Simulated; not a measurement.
# CH7MgNSn: results and run times by method

CH7MgNSn has 11 atoms, and is taken here as neutral and with spin multiplicity 1. A run at the CCSD(T)/def2-SVP level (107 basis functions) needed 17 s, on 2 threads of an Arm Neoverse V1.

Neighbour distances include: Mg–Sn 2.87 Å, Sn–N 2.29 Å, Mg–N 2.08 Å, Mg–C 2.10 Å. Single points, computed with an electronic-structure code. Settings: core potential. Each one ran with 2 threads of an Arm Neoverse V1.
- PBE0 (def2-TZVPD, 228 functions; also forces): 9.0 s; energy −511.30674 hartree, HOMO–LUMO gap 5.22 eV, dipole 2.88 D
- MP2 (def2-TZVPP, 242 functions; 7 frozen orbitals): 6.6 s; energy −510.36633 hartree, correlation energy −0.94737 hartree
- CCSD(T) (def2-SVP, 107 functions; 7 frozen orbitals): 17 s; energy −509.77942 hartree, correlation energy −0.55320 hartree

No ratio to PBE0/def2-TZVPD is drawn for MP2/def2-TZVPP or CCSD(T)/def2-SVP, since the runs differ in settings.

Another geometry was used too. Neighbour distances include: Mg–Sn 2.91 Å, Sn–N 2.24 Å, Mg–N 2.15 Å, Mg–C 2.08 Å. Single point, run with an electronic-structure code. Settings: def2-SVP (107 functions); no search from other starts; core potential. r²SCAN-D4 took 2.3 s on 2 threads of an Arm Neoverse V1. Result: energy −511.31995 hartree.

The CCSD(T)/def2-SVP run was launched with `dft run input.yaml --threads 2 --pin off --max-ram 4350MiB --events-out events.jsonl --progress --plain --runs-dir runs`.

Times are wall-clock times, each measured once on a shared host, where other jobs can slow it. The times of the program are those of a development build of December 2026. Unless noted, its times include a search for a lower state from other starts. The results hold for the settings shown, and need not be converged.
